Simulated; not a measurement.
PtNi4 at 2 levels of theory: results, times and hardware

The system is a crystal of composition PtNi4. A run at the r²SCAN level (5 atoms, 12×12×12 k mesh) took 34 s, on 4 threads of an AMD EPYC 9R45 (Zen 5). Every run below took under a minute.

Cell: 5 atoms, space group I4/m, edges of 4.431 Å, angles of 99.6°, 99.6° and 131.7°, 11.85 Å³ per atom. Single points with forces, stress, bands on a path, DOS, Bader charges, populations and fields on a grid, computed with an electronic-structure code. Settings: a 12×12×12 k mesh; no spin polarisation. Each run used 4 threads of an AMD EPYC 9R45 (Zen 5).

Method  Basis        Gap (eV)  Pressure (GPa)  Largest force (eV/Å)  Wall time
PBE     PAW, 420 eV  none      0.0             0.005                 24 s
r²SCAN  PAW, 500 eV  none      −7.7            0.015                 34 s

No ratio is drawn from the two times, since the runs differ in settings.

The r²SCAN run was launched with:
    dft run input.yaml --threads 4 --pin off --max-ram 8192MiB --backend cpu --events-out ev --progress --plain --runs-dir out

Times are wall-clock times, each measured once on a shared host, where other jobs can slow it. The program was a development build of December 2026, and later builds may differ in speed. Results belong to these settings; their convergence is not shown here.
